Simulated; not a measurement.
# The cost of calculations on C3H2FMg

C3H2FMg has 7 atoms, and is taken here with a charge of +1 and with spin multiplicity 1. A run at the r²SCAN-D4/def2-SVP level (84 basis functions) took 2.6 s, on 1 thread of an Arm Neoverse V2. Every run below took under ten seconds.

Neighbour distances include: Mg–F 2.20 Å, Mg–C 2.02 to 2.58 Å, C–F 1.45 Å, C–C 1.31 to 1.49 Å. Single points, computed with an electronic-structure code. Hardware for each run: 1 thread of an Arm Neoverse V2.
- r²SCAN-D4 (def2-SVP, 84 functions; no search from other starts): 2.6 s; energy −414.69249 hartree
- HF (STO-3G, 31 functions): 0.16 s; energy −408.25639 hartree

No ratio is drawn from the two times, since the runs differ in settings.

The r²SCAN-D4/def2-SVP run was launched with `dft run input.yaml --threads 1 --pin off --max-ram 2610MiB --events-out events.jsonl --progress --plain --runs-dir runs`.

Each time is the wall time of a single run on a shared host, where other jobs can slow it. The times of the program are those of a development build of December 2026. Unless noted, its times include a search for a lower state from other starts. The results hold for the settings shown, and need not be converged.
